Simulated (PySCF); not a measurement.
# What ωB97X-D and PBE0 cost for CH6O2SSi2

CH6O2SSi2 (SMILES S[SiH]1CO[SiH2]O1) has 12 atoms, and is taken here as neutral and with spin multiplicity 1. An NMR calculation at the PBE0/pcSseg-1 level (153 basis functions) took 43 s in PySCF, on 1 thread of an Intel Xeon at 2.5 GHz. Every run below took under a minute.

Neighbour distances include: Si–S 2.13 Å, Si–O 1.67 to 1.68 Å, Si–C 1.92 Å, C–O 1.42 Å. NMR calculations, computed with PySCF 2.14.0 (with in-house routines). Settings: pcSseg-1 (153 functions); density fitting. Each one ran with 1 thread of an Intel Xeon at 2.5 GHz.

| Method | Mean C shielding (ppm) | Mean H shielding (ppm) | HOMO–LUMO gap (eV) | Wall time | Notes |
| --- | --- | --- | --- | --- | --- |
| PBE0 | 129.8 | 26.92 | 8.29 | 43 s | continuum solvent, dimethylsulfoxide; also field gradients |
| ωB97X-D | 130.6 | 27.20 | 11.95 | 48 s | continuum solvent, chloroform |

No cost ratio is given, since the runs differ in settings.

Times are wall-clock times, each measured once on a shared host, where other jobs can slow it. Results belong to these settings; their convergence is not shown here.
